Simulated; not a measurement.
# How long does r²SCAN take for C6H7F3?

C6H7F3 (SMILES FCC1C=C(C(F)F)C1) has 16 atoms, and is taken here as neutral and with spin multiplicity 1. A run at the r²SCAN-D4/def2-SVP level (161 basis functions) took 1.9 s, on 4 threads of an Arm Neoverse V2. Every run below took under ten seconds.

Neighbour distances: C–F 1.36 to 1.37 Å, C–C 1.33 to 1.55 Å, C–H 1.07 to 1.10 Å. Single points, run with an electronic-structure code. Each one ran with 4 threads of an Arm Neoverse V2.

| Method | Basis | Energy (hartree) | Wall time | Notes |
| --- | --- | --- | --- | --- |
| r²SCAN-D4 | def2-SVP (161 functions) | −531.64841 | 1.9 s | no search from other starts |
| HF | STO-3G (52 functions) | −522.55758 | 0.20 s |  |

No cost ratio is given, since the runs differ in settings.

The r²SCAN-D4/def2-SVP run was launched with `dft run input.yaml --threads 4 --pin off --max-ram 7830MiB --events-out events.jsonl --progress --plain --runs-dir runs`.

Times are wall-clock times, each measured once on a host shared with other jobs, which makes it rough. The program was a development build of December 2026, and later builds may differ in speed. Unless noted, its times include a search for a lower state from other starts. Results belong to these settings; their convergence is not shown here.
